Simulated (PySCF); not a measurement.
# What LDA and B3LYP cost for C6H15P

C6H15P (SMILES CCP(CC)CC) has 22 atoms, and is taken here as neutral and with spin multiplicity 1. An NMR calculation at the B3LYP/pcSseg-1 level (201 basis functions) took 31 s in PySCF, on 1 thread of an Intel Xeon Platinum 8488C (Sapphire Rapids). Every run below took under a minute.

Neighbour distances: C–P 1.86 Å, C–C 1.52 Å, C–H 1.10 to 1.11 Å. NMR calculations, computed with PySCF 2.14.0 (with in-house routines). Settings: pcSseg-1 (201 functions); density fitting. Each one ran with 1 thread of an Intel Xeon Platinum 8488C (Sapphire Rapids).
- LDA: 46 s; mean C shielding 161.6 ppm, mean H shielding 29.70 ppm, HOMO–LUMO gap 5.47 eV
- B3LYP: 31 s; mean C shielding 159.6 ppm, mean H shielding 30.29 ppm, HOMO–LUMO gap 7.11 eV
- PBE0: 31 s; mean C shielding 166.0 ppm, mean H shielding 30.19 ppm, HOMO–LUMO gap 7.56 eV
- mPW1PW91: 27 s; mean C shielding 165.1 ppm, mean H shielding 30.24 ppm, HOMO–LUMO gap 7.61 eV

With matching settings and hardware, PBE0 took about 0.68 times as long as LDA. A ratio under one can come from fewer iterations or a quieter host.

Each time is the wall time of a single run on a shared host, where other jobs can slow it. The results hold for the settings shown, and need not be converged.
